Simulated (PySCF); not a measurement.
# How long does B3LYP take for C2H9P2?

C2H9P2 has 13 atoms, and is taken here with a charge of +1 and with spin multiplicity 1. A TDDFT calculation at the B3LYP/def2-SVPD level (160 basis functions) finished in 18 s in PySCF, on 1 thread of an AMD EPYC 7R43 (Zen 3).

Neighbour distances: C–P 1.75 to 2.07 Å, P–H 1.29 to 1.55 Å, C–H 1.02 to 1.29 Å. No bond of normal length joins C2H8P2 and H, which come within 1.36 Å. TDDFT calculation with polarisability, run with PySCF 2.14.0 (with in-house routines). Settings: def2-SVPD (160 functions); density fitting. B3LYP (5 singlets and 2 triplets) took 18 s on 1 thread of an AMD EPYC 7R43 (Zen 3). Result: lowest singlet excitation 5.73 eV, HOMO–LUMO gap 6.52 eV.

The geometry is the same as above. NMR calculation with field gradients, computed with PySCF 2.14.0 (with in-house routines). Settings: pcSseg-1 (127 functions); density fitting. PBE0 took 17 s on 1 thread of an AMD EPYC 7R43 (Zen 3). Result: mean C shielding 169.0 ppm, mean H shielding 26.54 ppm, HOMO–LUMO gap 6.95 eV.

Times are wall-clock times, each measured once on a host shared with other jobs, which makes it rough. The results hold for the settings shown, and need not be converged.
